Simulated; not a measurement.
# AlSiH7O2: results and run times by method

AlSiH7O2 has 11 atoms, and is taken here as neutral and with spin multiplicity 1. A geometry optimisation at the B3LYP-D4/6-31G* level (82 basis functions) finished in 49 s, on 2 threads of an Arm Neoverse V1. Every run below took under a minute.

Neighbour distances at the start: Al–O 1.71 Å, Si–H 1.48 to 1.49 Å, Al–H 1.56 Å, O–H 0.96 Å. No bond of normal length joins AlH3O2 and SiH4, which come within 1.88 Å. Geometry optimisation, computed with an electronic-structure code. Settings: 6-31G* (82 functions). B3LYP-D4 took 49 s on 2 threads of an Arm Neoverse V1. Result: energy −686.66980 hartree, dipole 2.10 D.

Neighbour distances at the start: Al–O 1.72 Å, Si–H 1.48 to 1.50 Å, Al–H 1.57 Å, O–H 0.97 Å. No bond of normal length joins AlH3O2 and SiH4, which come within 1.88 Å. Geometry optimisation, computed with an electronic-structure code. Settings: def2-SVP (99 functions). PBE-D4 took 48 s on 2 threads of an Arm Neoverse V1. Result: energy −685.91254 hartree, dipole 1.25 D.

The B3LYP-D4/6-31G* run was launched with `dft run input.yaml --threads 2 --pin off --max-ram 3072MiB --backend cpu --events-out ev --progress --plain --runs-dir out`.

Each time is the wall time of a single run on a shared host, where other jobs can slow it. The times of the program are those of a development build of December 2026. Unless noted, its times include a search for a lower state from other starts. The results hold for the settings shown, and need not be converged.
